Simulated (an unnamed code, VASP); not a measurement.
How long does r²SCAN take for Mo9Re?

The system is a slab of composition Mo9Re. A relaxation of the atoms at the r²SCAN level (10 atoms, 12×8×1 k mesh) finished in 10 min in the unnamed code, on 4 threads of an Intel Xeon at 2.5 GHz (Skylake/Cascade Lake).

Starting cell: 10 atoms, edges of 3.151, 4.456 and 20.912 Å, angles of 90°. Relaxation of the atoms, run with the unnamed code. Further output: fields on a grid. Settings: plane waves to 500 eV with PAW (an earlier set); a 12×8×1 k mesh; no spin polarisation. r²SCAN took 10 min on 4 threads of an Intel Xeon at 2.5 GHz (Skylake/Cascade Lake). Result: no gap.

Another structure of this composition: 10 atoms, edges of 3.160, 4.470 and 20.939 Å, angles of 90°. Single point with forces and stress, computed with VASP 6.6.1. Settings: plane waves to 520 eV with PAW (Mo_sv, Re); a 12×8×1 k mesh; no spin polarisation; PBE. Result: no gap, largest force 0.027 eV/Å.

The r²SCAN run was launched with:
    dft run input.yaml --threads 4 --pin off --max-ram 12288MiB --backend cpu --events-out ev --progress --plain --runs-dir out

Each time is the wall time of a single run on a shared host, where other jobs can slow it. The unnamed code was a development build of December 2026, and later builds may differ in speed. Results belong to these settings; their convergence is not shown here.
